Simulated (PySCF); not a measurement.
# What PBE and B3LYP cost for C8H8FNO2

C8H8FNO2 (SMILES CN(O)C(=O)c1ccc(F)cc1) has 20 atoms, and is taken here as neutral and with spin multiplicity 1. An NMR calculation at the B3LYP/pcSseg-1 level (244 basis functions) finished in 70 s in PySCF, on 1 thread of an AMD EPYC 9R14 (Zen 4).

Neighbour distances include: N–O 1.40 Å, C–F 1.35 Å, C–O 1.23 Å, C–N 1.35 to 1.43 Å. NMR calculations, computed with PySCF 2.14.0 (with in-house routines). Settings: pcSseg-1 (244 functions); density fitting. Hardware for each run: 1 thread of an AMD EPYC 9R14 (Zen 4).

| Method | Mean C shielding (ppm) | Mean H shielding (ppm) | HOMO–LUMO gap (eV) | Wall time |
| --- | --- | --- | --- | --- |
| PBE | 55.9 | 25.50 | 3.52 | 1.8 min |
| B3LYP | 52.0 | 25.69 | 5.33 | 70 s |
| PBE0 | 57.9 | 25.52 | 5.74 | 70 s |

No ratio to PBE is drawn for B3LYP or PBE0, because of possibly different loads on the hosts. A busy host probably lengthened the runs of PBE, B3LYP and PBE0.

Each time is the wall time of a single run on a shared host, where other jobs can slow it. Results belong to these settings; their convergence is not shown here.
